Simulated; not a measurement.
# How long does PBE0-DH take for C46H42O12S6Si2?

C46H42O12S6Si2 (SMILES C[Si](C)(C)C#Cc1sc(-c2sc(-c3sc(-c4sc(-c5sc(-c6sc(C#C[Si](C)(C)C)c7c6OCCO7)c6c5OCCO6)c5c4OCCO5)c4c3OCCO4)c3c2OCCO3)c2c1OCCO2) has 108 atoms, and is taken here as neutral and with spin multiplicity 1. A run at the PBE0-DH/6-31G level (710 basis functions) took 40 s, on one NVIDIA H100 GPU and 11 threads of an AMD EPYC 7R13 (Zen 3). Every run below took under a minute.

Neighbour distances include: C–S 1.75 to 1.76 Å, Si–C 1.84 to 1.88 Å, C–O 1.35 to 1.43 Å, C–C 1.23 to 1.52 Å. Single points, computed with an electronic-structure code. Settings: no search from other starts; density fitting. Each one ran with one NVIDIA H100 GPU and 11 threads of an AMD EPYC 7R13 (Zen 3).

| Method | Basis | Energy (hartree) | HOMO–LUMO gap (eV) | Dipole (D) | Wall time | Notes |
| --- | --- | --- | --- | --- | --- | --- |
| PBE-D4 | def2-SVP (1166 functions) | −5641.69950 | 1.49 | – | 6.5 s | started from an earlier run |
| r²SCAN-D4 | def2-SVP (1166 functions) | −5644.37986 | 1.60 | 9.53 | 9.5 s | started from an earlier run; also forces |
| PBE0-D4 | def2-SVP (1166 functions) | −5642.05911 | 2.72 | 8.99 | 14 s | started from an earlier run; also forces |
| PBE0-DH | 6-31G (710 functions) | −5642.48150 | – | – | 40 s | 98 frozen orbitals; also forces |

No ratio to PBE-D4/def2-SVP is drawn for r²SCAN-D4/def2-SVP, PBE0-D4/def2-SVP or PBE0-DH/6-31G, since the runs differ in settings.

The PBE0-DH/6-31G run was launched with `dft run in.yaml --threads 11 --pin off --events-out ev --progress --plain --max-ram 174080MiB --backend cuda --devices 0, --max-vram 75GiB`.

Times are wall-clock times, each measured once on a host shared with other jobs, which makes it rough. The program was a development build of December 2026, and later builds may differ in speed. The results hold for the settings shown, and need not be converged.
